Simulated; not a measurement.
# What r²SCAN and CCSD(T) cost for C4H8OSi2

C4H8OSi2 (SMILES O[SiH]1C=CC=C1[SiH3]) has 15 atoms, and is taken here as neutral and with spin multiplicity 1. A run at the CCSD(T)/def2-SVP level (146 basis functions) finished in 59 s, on 2 threads of an Arm Neoverse V1.

Neighbour distances include: Si–O 1.67 Å, Si–C 1.86 to 1.89 Å, C–C 1.35 to 1.49 Å, Si–H 1.48 to 1.49 Å. Single points, computed with an electronic-structure code. Each one ran with 2 threads of an Arm Neoverse V1.

| Method | Basis | Energy (hartree) | Correlation energy (hartree) | Wall time | Notes |
| --- | --- | --- | --- | --- | --- |
| MP2 | def2-TZVPP (351 functions) | −810.10268 | −1.10973 | 23 s | 15 frozen orbitals |
| CCSD(T) | def2-SVP (146 functions) | −809.51286 | −0.99690 | 59 s | 15 frozen orbitals |

No ratio is drawn from the two times, since the runs differ in settings.

Another geometry was used too. Neighbour distances include: Si–O 1.63 Å, Si–C 1.87 to 1.90 Å, C–C 1.34 to 1.46 Å, Si–H 1.45 to 1.47 Å. Single point, run with an electronic-structure code. Settings: def2-SVP (146 functions); no search from other starts. r²SCAN-D4 took 4.8 s on 2 threads of an Arm Neoverse V1. Result: energy −810.91111 hartree, HOMO–LUMO gap 3.26 eV.

The CCSD(T)/def2-SVP run was launched with `dft run input.yaml --threads 2 --pin off --max-ram 5220MiB --events-out events.jsonl --progress --plain --runs-dir runs`.

Times are wall-clock times, each measured once on a shared host, where other jobs can slow it. The program was a development build of December 2026, and later builds may differ in speed. Unless noted, its times include a search for a lower state from other starts. Results belong to these settings; their convergence is not shown here.
